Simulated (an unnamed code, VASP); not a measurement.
What r²SCAN cost for Li2TlH3

The system is a crystal of composition Li2TlH3. A relaxation of cell and atoms at the r²SCAN+rVV10 level (6 atoms, 6×6×6 k mesh) took 1.9 h in VASP, with 1 MPI rank on an AMD EPYC (Zen 5).

Starting cell: 6 atoms, space group Cmmm, edges of 5.328, 5.328 and 3.975 Å, angles of 90°, 90° and 134.1°, 13.50 Å³ per atom. Relaxation of cell and atoms, run with VASP 6.6.1. Settings: plane waves to 830 eV with PAW (H, Li_sv, Tl_d); a 6×6×6 k mesh; no spin polarisation. r²SCAN+rVV10 took 1.9 h with 1 MPI rank on an AMD EPYC (Zen 5). Result: relaxed volume 13.96 Å³/atom, no gap.

The time of r²SCAN+rVV10 includes a first relaxation with PBE, which took 11 min.

Starting cell: 12 atoms, edges of 5.268, 5.239 and 7.981 Å, angles of 89.9°, 90.3° and 133.5°, 13.31 Å³ per atom. Relaxation of cell and atoms, run with the unnamed code. Further output: fields on a grid. Settings: plane waves to 420 eV with PAW; a 4×4×2 k mesh; no spin polarisation; PBEsol. Result: relaxed volume 12.72 Å³/atom, gap 1.98 eV.

Each step of the r²SCAN+rVV10 run was launched with:
    mpirun -np 1 vasp_std > vasp.out

Times are wall-clock times, each measured once on a shared host, where other jobs can slow it. The unnamed code was a development build of December 2026. Gaps are read on the k mesh, which can miss the band edges. Results belong to these settings; their convergence is not shown here.
